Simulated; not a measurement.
# C5H3N3O: results and run times by method

C5H3N3O (SMILES N#Cn1cc(C=O)cn1) has 12 atoms, and is taken here as neutral and with spin multiplicity 1. A run at the r²SCAN-D4/def2-SVP level (141 basis functions) needed 5.4 s, on 2 threads of an Intel Xeon at 2.5 GHz (Skylake/Cascade Lake).

Neighbour distances include: C–O 1.20 Å, N–N 1.35 Å, C–N 1.14 to 1.36 Å, C–C 1.38 to 1.46 Å. Single points, run with an electronic-structure code. Hardware for each run: 2 threads of an Intel Xeon at 2.5 GHz (Skylake/Cascade Lake).
- r²SCAN-D4 (def2-SVP, 141 functions; no search from other starts): 5.4 s; energy −431.18447 hartree, HOMO–LUMO gap 3.51 eV
- HF (STO-3G, 48 functions): 1.1 s; energy −423.72646 hartree

No ratio is drawn from the two times, since the runs differ in settings.

The r²SCAN-D4/def2-SVP run was launched with `dft run input.yaml --threads 2 --pin off --max-ram 5220MiB --events-out events.jsonl --progress --plain --runs-dir runs`.

Times are wall-clock times, each measured once on a shared host, where other jobs can slow it. The times of the program are those of a development build of December 2026. Unless noted, its times include a search for a lower state from other starts. Results belong to these settings; their convergence is not shown here.
